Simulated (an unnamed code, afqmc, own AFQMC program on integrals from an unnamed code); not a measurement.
# Timings for CH4ClSSi: PBE, CCSD(T) and more

CH4ClSSi has 8 atoms, and is taken here as neutral and with spin multiplicity 2. A run at the CCSD(T)/def2-QZVPP level (387 basis functions) needed 67 s in the unnamed code, on one NVIDIA H100 GPU and 1 thread of an AMD EPYC 7R13 (Zen 3).

Neighbour distances include: Si–Cl 2.09 Å, Si–S 2.13 Å, C–S 1.82 Å, Si–H 1.50 Å. Single points, computed with the unnamed code. Settings: unrestricted. Hardware for each run: one NVIDIA H100 GPU and 1 thread of an AMD EPYC 7R13 (Zen 3).

| Method | Basis | Energy (hartree) | Correlation energy (hartree) | Wall time | Notes |
| --- | --- | --- | --- | --- | --- |
| PBE | def2-TZVP (166 functions) | −1187.91555 | – | 2.1 s |  |
| r²SCAN | def2-TZVP (166 functions) | −1188.37346 | – | 2.5 s |  |
| B3LYP | def2-TZVP (166 functions) | −1188.53294 | – | 2.9 s |  |
| PBE0 | def2-TZVP (166 functions) | −1188.01914 | – | 2.8 s |  |
| ωB97M-V | def2-TZVP (166 functions) | −1188.38420 | – | 4.0 s |  |
| B2PLYP | def2-TZVP (166 functions) | −1188.05472 | – | 2.4 s | 16 frozen orbitals |
| CCSD(T) | def2-TZVPP (213 functions) | −1186.97832 | −0.72647 | 5.5 s | 16 frozen orbitals |
| CCSD(T) | def2-QZVPP (387 functions) | −1187.06678 | −0.78009 | 67 s | 16 frozen orbitals |

No ratio to PBE/def2-TZVP is drawn for the higher levels, because of different settings or searches for a lower state.

The geometry is the same as above. Single point, computed with afqmc (an in-house AFQMC program). Settings: def2-SVP (88 functions); unrestricted; 25 correlated electrons; integrals made beforehand. AFQMC/CISD (phaseless, with the CISD trial state; statistical error 0.26 millihartree) result: energy −1186.35907 hartree.

The CCSD(T)/def2-QZVPP run was launched with `dft run in.yaml --threads 1 --pin off --events-out ev --progress --plain --max-ram 24576MiB --backend cuda --devices 0, --max-vram 18GiB`.

Each time is the wall time of a single run on a shared host, where other jobs can slow it. Other jobs may have used the GPU too. The times of the unnamed code are those of a development build of December 2026. Unless noted, its times include a search for a lower state from other starts. The results hold for the settings shown, and need not be converged.
